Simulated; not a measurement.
# How long does CCSD(T) take for CH6OSSn?

CH6OSSn (SMILES [CH3][SnH]([OH])[SH]) has 10 atoms, and is taken here as neutral and with spin multiplicity 1. A run at the CCSD(T)/def2-TZVPP level (238 basis functions) finished in 2.6 min, on 4 threads of an Intel Xeon Platinum 8259CL (Cascade Lake). Every run below took under five minutes.

Neighbour distances include: Sn–S 2.41 Å, Sn–O 1.97 Å, Sn–C 2.12 Å, Sn–H 1.71 Å. Single points, computed with an electronic-structure code. Settings: core potential. Hardware for each run: 4 threads of an Intel Xeon Platinum 8259CL (Cascade Lake).

| Method | Basis | Energy (hartree) | Correlation energy (hartree) | HOMO–LUMO gap (eV) | Dipole (D) | Wall time | Notes |
| --- | --- | --- | --- | --- | --- | --- | --- |
| BLYP-D4 | def2-TZVPP (238 functions) | −729.45845 | – | 4.69 | – | 3.3 s |  |
| revPBE-D4 | def2-TZVPP (238 functions) | −729.49658 | – | 4.86 | – | 3.3 s |  |
| B97M-V | def2-TZVPP (238 functions) | −729.42139 | – | 5.48 | – | 8.0 s |  |
| r²SCAN-D4 | def2-TZVPP (238 functions) | −729.53499 | – | 5.42 | 1.22 | 6.0 s | also forces |
| HSE06-D4 | def2-TZVPP (238 functions) | −729.26669 | – | 6.24 | – | 3.8 s |  |
| PBE0-D4 | def2-TZVPP (238 functions) | −729.28231 | – | 7.01 | – | 4.3 s |  |
| r²SCAN0-D4 | def2-TZVPP (238 functions) | −729.48677 | – | 7.39 | – | 5.5 s |  |
| PBE-QIDH | def2-TZVPP (238 functions) | −728.98183 | – | – | – | 9.5 s | 11 frozen orbitals |
| MP2 | def2-QZVPP (446 functions) | −728.42775 | −1.19458 | – | – | 29 s | 11 frozen orbitals |
| RPA@PBE | def2-TZVPP (238 functions) | −728.61604 | −1.46087 | – | – | 8.0 s | 11 frozen orbitals |
| CCSD(T) | def2-TZVPP (238 functions) | −728.21277 | −0.99910 | – | – | 2.6 min | 11 frozen orbitals |

On like hardware and at like settings, PBE-QIDH/def2-TZVPP took about 2.9 times as long as BLYP-D4/def2-TZVPP, RPA@PBE/def2-TZVPP about 2.4 times and CCSD(T)/def2-TZVPP about 48 times. No ratio to BLYP-D4/def2-TZVPP is drawn for r²SCAN-D4/def2-TZVPP or MP2/def2-QZVPP, since the runs differ in settings.

Each time is the wall time of a single run on a shared host, where other jobs can slow it. The program was a development build of December 2026, and later builds may differ in speed. Unless noted, its times include a search for a lower state from other starts. The results hold for the settings shown, and need not be converged.
